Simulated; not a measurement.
# PNH4O2 at 2 levels of theory: results, times and hardware

PNH4O2 (SMILES O.[H]N=PO) has 8 atoms, and is taken here as neutral and with spin multiplicity 1. A run at the r²SCAN-D4/def2-SVP level (80 basis functions) finished in 1.3 s, on 2 threads of an Arm Neoverse V1. Every run below took under ten seconds.

Neighbour distances: P–O 1.63 Å, P–N 1.54 Å, O–H 0.96 to 0.97 Å, N–H 1.01 Å. No bond of normal length joins PNH2O and H2O, which come within 1.98 Å. Single points, run with an electronic-structure code. Each run used 2 threads of an Arm Neoverse V1.

| Method | Basis | Energy (hartree) | Wall time | Notes |
| --- | --- | --- | --- | --- |
| r²SCAN-D4 | def2-SVP (80 functions) | −548.55214 | 1.3 s | no search from other starts |
| HF | STO-3G (28 functions) | −540.55649 | 0.10 s |  |

No cost ratio is given, since the runs differ in settings.

The r²SCAN-D4/def2-SVP run was launched with `dft run input.yaml --threads 2 --pin off --max-ram 4350MiB --events-out events.jsonl --progress --plain --runs-dir runs`.

Each time is the wall time of a single run on a host shared with other jobs, which makes it rough. The program was a development build of December 2026, and later builds may differ in speed. Unless noted, its times include a search for a lower state from other starts. Results belong to these settings; their convergence is not shown here.
